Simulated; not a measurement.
# How long does MP2 take for CH2BClF?

CH2BClF (SMILES FB[CH]Cl) has 6 atoms, and is taken here as neutral and with spin multiplicity 2. A run at the MP2/def2-TZVPP level (163 basis functions) finished in 1.4 s, on 2 threads of an Intel Xeon 6975P-C (Granite Rapids).

Neighbour distances include: C–Cl 1.72 Å, B–F 1.34 Å, B–C 1.52 Å, C–H 1.08 Å. Single points, run with an electronic-structure code. Settings: unrestricted. Each run used 2 threads of an Intel Xeon 6975P-C (Granite Rapids).

| Method | Basis | Energy (hartree) | Correlation energy (hartree) | Dipole (D) | Wall time | Notes |
| --- | --- | --- | --- | --- | --- | --- |
| PBE0 | def2-TZVPD (178 functions) | −623.95876 | – | 0.95 | 2.8 s | also forces |
| MP2 | def2-TZVPP (163 functions) | −623.42965 | −0.67044 | – | 1.4 s | 8 frozen orbitals |
| CCSD(T) | def2-SVP (70 functions) | −622.96017 | −0.55910 | – | 2.7 s | 8 frozen orbitals |

No ratio to PBE0/def2-TZVPD is drawn for MP2/def2-TZVPP or CCSD(T)/def2-SVP, since the runs differ in settings.

Another geometry was used too. Neighbour distances include: C–Cl 1.68 Å, B–F 1.33 Å, B–C 1.51 Å, C–H 1.08 Å. Single point, run with an electronic-structure code. Settings: def2-SVP (70 functions); unrestricted; no search from other starts. r²SCAN-D4 took 0.82 s on 2 threads of an Intel Xeon 6975P-C (Granite Rapids). Result: energy −623.82205 hartree.

The MP2/def2-TZVPP run was launched with `dft run input.yaml --threads 2 --pin off --max-ram 4350MiB --events-out events.jsonl --progress --plain --runs-dir runs`.

Times are wall-clock times, each measured once on a shared host, where other jobs can slow it. The program was a development build of December 2026, and later builds may differ in speed. Unless noted, its times include a search for a lower state from other starts. The results hold for the settings shown, and need not be converged.
